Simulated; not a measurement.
# C4H12CuPS at 7 levels of theory: results, times and hardware

C4H12CuPS has 19 atoms, and is taken here as neutral and with spin multiplicity 1. A run at the RPA@PBE/def2-TZVP level (315 basis functions) needed 17 s, on 4 threads of an Arm Neoverse V1, building on an earlier run.

Neighbour distances include: Cu–S 2.14 Å, Cu–P 2.16 Å, C–S 1.84 Å, C–P 1.84 Å. Single points, run with an electronic-structure code. Settings: def2-TZVP (315 functions); no search from other starts; started from an earlier run. Each one ran with 4 threads of an Arm Neoverse V1.

| Method | Energy (hartree) | Correlation energy (hartree) | HOMO–LUMO gap (eV) | Wall time | Notes |
| --- | --- | --- | --- | --- | --- |
| LDA | −2532.96538 | – | 2.86 | 3.4 s |  |
| BLYP-D4 | −2539.90589 | – | 2.90 | 6.5 s |  |
| r²SCAN-D4 | −2539.72342 | – | 3.35 | 12 s |  |
| PBE0-D4 | −2539.18163 | – | 4.80 | 14 s |  |
| PBE-QIDH | −2538.67944 | – | – | 18 s | 23 frozen orbitals |
| MP2 | −2537.27342 | −1.48383 | – | 12 s | 23 frozen orbitals |
| RPA@PBE | −2537.96822 | −2.29462 | – | 17 s | 23 frozen orbitals |

No ratio to LDA is drawn for the higher levels, because of a start from an earlier run.

The RPA@PBE run was launched with `dft run in.yaml --threads 4 --pin off --events-out ev --progress --plain --max-ram 4787MiB`.

Each time is the wall time of a single run on a host shared with other jobs, which makes it rough. The times of the program are those of a development build of December 2026. Results belong to these settings; their convergence is not shown here.
